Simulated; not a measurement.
# What r²SCAN and CCSD(T) cost for AlBSiH5Cl

AlBSiH5Cl has 9 atoms, and is taken here as neutral and with spin multiplicity 1. A run at the CCSD(T)/def2-SVP level (93 basis functions) took 3.3 s, on 2 threads of an Intel Xeon Platinum 8259CL (Cascade Lake).

Neighbour distances include: Al–Cl 2.12 Å, Al–Si 2.76 Å, B–Si 1.86 Å, Al–B 2.18 Å. Single points, run with an electronic-structure code. Hardware for each run: 2 threads of an Intel Xeon Platinum 8259CL (Cascade Lake).
- MP2 (def2-TZVPP, 227 functions; 16 frozen orbitals): 5.4 s; energy −1018.51455 hartree, correlation energy −0.51232 hartree
- CCSD(T) (def2-SVP, 93 functions; 16 frozen orbitals): 3.3 s; energy −1018.09834 hartree, correlation energy −0.46802 hartree

No ratio is drawn from the two times, since the runs differ in settings.

Another geometry was used too. Neighbour distances include: Al–Cl 2.04 Å, Al–Si 2.84 Å, B–Si 1.90 Å, Al–B 2.10 Å. Single point, computed with an electronic-structure code. Settings: def2-SVP (93 functions); no search from other starts. r²SCAN-D4 took 1.7 s on 2 threads of an Intel Xeon Platinum 8259CL (Cascade Lake). Result: energy −1019.55173 hartree, HOMO–LUMO gap 2.61 eV.

The CCSD(T)/def2-SVP run was launched with `dft run input.yaml --threads 2 --pin off --max-ram 4350MiB --events-out events.jsonl --progress --plain --runs-dir runs`.

Times are wall-clock times, each measured once on a host shared with other jobs, which makes it rough. The times of the program are those of a development build of December 2026. Unless noted, its times include a search for a lower state from other starts. Results belong to these settings; their convergence is not shown here.
